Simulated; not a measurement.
# The cost of calculations on Ge2Si10C12

The system is a supercell of composition Ge2Si10C12. A run at the HSE06 level (24 atoms, 1×1×1 shifted k mesh) needed 4.3 s, on one NVIDIA H100 GPU and 4 threads of an AMD EPYC 7R13 (Zen 3). Every run below took under ten seconds.

Cell: 24 atoms, edges of 6.162, 6.162 and 9.242 Å, angles of 60°, 10.34 Å³ per atom. Single points with forces, populations and analysis of states, computed with an electronic-structure code. Settings: a 1×1×1 shifted k mesh; no spin polarisation; symmetry off.

| Method | Basis | Gap (eV) | Largest force (eV/Å) | Wall time | Hardware |
| --- | --- | --- | --- | --- | --- |
| r²SCAN | PAW, 500 eV | 2.67 | 0.040 | 5.1 s | 4 threads, AMD EPYC 7R13 (Zen 3) |
| HSE06 | PAW, 420 eV | – | 0.058 | 4.3 s | 1 × NVIDIA H100 + 4 threads, AMD EPYC 7R13 (Zen 3) |

No cost ratio is given, since the runs differ in hardware and settings. At one k point in this cell, the results of HSE06 may be off.

The HSE06 run was launched with `dft run in.yaml --threads 4 --pin off --max-ram 42750MiB --runs-dir r --events-out ev --progress --plain --backend cuda --devices 0, --max-vram 37GiB`.

Times are wall-clock times, each measured once on a shared host, where other jobs can slow it. Other jobs may have used the GPU too. The times of the program are those of a development build of December 2026. Gaps lie between the cell's highest filled and lowest empty level on the k mesh. The 1×1×1 mesh is coarse, and a denser one would cost more. Results belong to these settings; their convergence is not shown here.
